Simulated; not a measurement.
What PBEsol and HSE06 cost for YIn15O24

The system is a periodic cell of composition YIn15O24. A run at the HSE06 level (80 atoms, 1×1×1 k mesh) finished in 29 s, on one NVIDIA GB300 GPU and 8 threads of an Arm Neoverse V2. Every run below took under a minute.

Cell: 80 atoms, space group P1, edges of 10.188 Å, angles of 90°, 13.22 Å³ per atom. Single point with forces, populations and analysis of states, computed with an electronic-structure code. Settings: plane waves to 420 eV with PAW; a 1×1×1 k mesh; no spin polarisation. HSE06 took 29 s on one NVIDIA GB300 GPU and 8 threads of an Arm Neoverse V2. Result: gap 2.77 eV, largest force 0.165 eV/Å.

Starting cell: 80 atoms, space group P1, edges of 10.184 Å, angles of 90°, 13.20 Å³ per atom. Relaxation of the atoms and part of the cell, computed with an electronic-structure code. Further output: populations. Settings: plane waves to 420 eV with PAW; a 1×1×1 shifted k mesh; no spin polarisation; symmetry off. PBEsol took 7.0 s on one NVIDIA GB300 GPU and 8 threads of an Arm Neoverse V2. Result: relaxed volume 13.22 Å³/atom, gap 2.23 eV.

Times are wall-clock times, each measured once on a host shared with other jobs, which makes it rough. Other jobs may have used the GPU too. The times of the program are those of a development build of December 2026. Gaps are read on the k mesh, which can miss the band edges. Results belong to these settings; their convergence is not shown here.
